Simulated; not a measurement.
Li2BrCl at 5 levels of theory: results, times and hardware

The system is a crystal of composition Li2BrCl. A run at the G₀W₀@PBE level (4 atoms, 4×4×4 k mesh) needed 46 s, on 2 threads of an Intel Xeon Platinum 8559C (Emerald Rapids). Every run below took under five minutes.

Cell: 4 atoms, space group P4/mmm, edges of 3.758, 3.758 and 5.301 Å, angles of 90°, 18.72 Å³ per atom. Single points, computed with an electronic-structure code. Settings: no spin polarisation. Hardware for each run: 2 threads of an Intel Xeon Platinum 8559C (Emerald Rapids).

Method    Basis        k mesh  Gap (eV)  Pressure (GPa)  Wall time  Notes
PBE       PAW, 420 eV  8×8×6   5.56      0.6             2.3 s      also forces, stress, bands on a path and fields on a grid
r²SCAN    PAW, 500 eV  8×8×6   6.45      0.0             4.2 s      also forces, stress and bands on a path
HSE06     PAW, 420 eV  6×6×4   6.85      0.0             60 s       also forces, stress, bands on a path and fields on a grid
PBE0      PAW, 420 eV  6×6×4   7.55      −0.1            88 s       also forces, stress and bands on a path
G₀W₀@PBE  PAW, 420 eV  4×4×4   7.85      –               46 s       223 empty bands; screening to 120 eV; contour deformation

No ratio to PBE is drawn for the higher levels, since the runs differ in settings. The 7.85 eV of G₀W₀@PBE is a quasiparticle gap; its starting point has 5.55 eV.

Starting cell: 4 atoms, space group P4/mmm, edges of 3.781, 3.781 and 5.334 Å, angles of 90°, 19.07 Å³ per atom. Relaxation of cell and atoms, computed with an electronic-structure code. Settings: plane waves to 500 eV with PAW; a 6×6×4 k mesh; no spin polarisation. r²SCAN took 6.3 s on 2 threads of an Intel Xeon Platinum 8559C (Emerald Rapids). Result: relaxed volume 18.72 Å³/atom, gap 6.45 eV.

The G₀W₀@PBE run was launched with:
    dft run input.yaml --threads 2 --pin off --max-ram 2211MiB --backend cpu --events-out ev --progress --plain --runs-dir out

Each time is the wall time of a single run on a shared host, where other jobs can slow it. The program was a development build of December 2026, and later builds may differ in speed. Gaps are read on the k mesh, which can miss the band edges. Results belong to these settings; their convergence is not shown here.
